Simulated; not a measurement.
# Cd3Te3: results and run times by method

Cd3Te3 has 6 atoms, and is taken here as neutral and with spin multiplicity 1. A run at the RPA@PBE/def2-TZVP level (270 basis functions) needed 37 s, on 2 threads of an AMD EPYC 7R13 (Zen 3), building on an earlier run.

Neighbour distances: Te–Te 2.79 Å, Cd–Te 2.69 to 2.77 Å, Cd–Cd 3.08 to 3.11 Å. Single points, run with an electronic-structure code. Settings: no search from other starts; core potential; started from an earlier run.

| Method | Basis | Energy (hartree) | Correlation energy (hartree) | HOMO–LUMO gap (eV) | Dipole (D) | Wall time | Hardware | Notes |
| --- | --- | --- | --- | --- | --- | --- | --- | --- |
| BLYP-D4 | def2-TZVP (270 functions) | −1307.34097 | – | 1.53 | – | 9.5 s | 2 threads, AMD EPYC 7R13 (Zen 3) |  |
| PBE-D4 | def2-TZVP (270 functions) | −1307.59673 | – | 1.63 | – | 8.6 s | 2 threads, AMD EPYC 7R13 (Zen 3) |  |
| r²SCAN-D4 | def2-TZVP (270 functions) | −1308.07003 | – | 1.89 | 1.19 | 23 s | 2 threads, AMD EPYC 7R13 (Zen 3) | also forces |
| HSE06-D4 | def2-TZVP (270 functions) | −1307.60323 | – | 2.36 | – | 20 s | 2 threads, AMD EPYC 7R13 (Zen 3) |  |
| PBE0-D4 | def2-TZVP (270 functions) | −1307.60976 | – | 3.07 | – | 24 s | 2 threads, AMD EPYC 7R13 (Zen 3) |  |
| PBE0-D4 | def2-TZVPD (297 functions) | −1307.61032 | – | 3.07 | – | 7.5 s | 1 × NVIDIA H100 + 2 threads, AMD EPYC 7R13 (Zen 3) |  |
| r²SCAN0-D4 | def2-TZVP (270 functions) | −1307.87363 | – | 3.23 | – | 29 s | 2 threads, AMD EPYC 7R13 (Zen 3) |  |
| MP2 | def2-TZVP (270 functions) | −1304.68219 | −2.89271 | – | – | 26 s | 2 threads, AMD EPYC 7R13 (Zen 3) | 12 frozen orbitals |
| RPA@PBE | def2-TZVP (270 functions) | −1305.34725 | −3.66852 | – | – | 37 s | 2 threads, AMD EPYC 7R13 (Zen 3) | 12 frozen orbitals |

No ratio to PBE-D4/def2-TZVP is drawn for the higher levels, because of different hardware or settings or a start from an earlier run.

The RPA@PBE/def2-TZVP run was launched with `dft run in.yaml --threads 2 --pin off --events-out ev --progress --plain --max-ram 32768MiB --backend cpu`.

Times are wall-clock times, each measured once on a shared host, where other jobs can slow it. Other jobs may have used the GPU too. The program was a development build of December 2026, and later builds may differ in speed. Results belong to these settings; their convergence is not shown here.
